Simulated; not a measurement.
# Timings for C4H5FO2: HF and r²SCAN

C4H5FO2 (SMILES CC(F)=COC=O) has 12 atoms, and is taken here as neutral and with spin multiplicity 1. A run at the r²SCAN-D4/def2-SVP level (123 basis functions) took 1.8 s, on 2 threads of an Intel Xeon. Every run below took under ten seconds.

Neighbour distances: C–F 1.35 Å, C–O 1.19 to 1.38 Å, C–C 1.33 to 1.48 Å, C–H 1.08 to 1.10 Å. Single points, computed with an electronic-structure code. Each one ran with 2 threads of an Intel Xeon.

| Method | Basis | Energy (hartree) | Wall time | Notes |
| --- | --- | --- | --- | --- |
| r²SCAN-D4 | def2-SVP (123 functions) | −405.18645 | 1.8 s | no search from other starts |
| HF | STO-3G (40 functions) | −398.19681 | 0.31 s |  |

No cost ratio is given, since the runs differ in settings.

The r²SCAN-D4/def2-SVP run was launched with `dft run input.yaml --threads 2 --pin off --max-ram 4350MiB --events-out events.jsonl --progress --plain --runs-dir runs`.

Times are wall-clock times, each measured once on a shared host, where other jobs can slow it. The times of the program are those of a development build of December 2026. Unless noted, its times include a search for a lower state from other starts. Results belong to these settings; their convergence is not shown here.
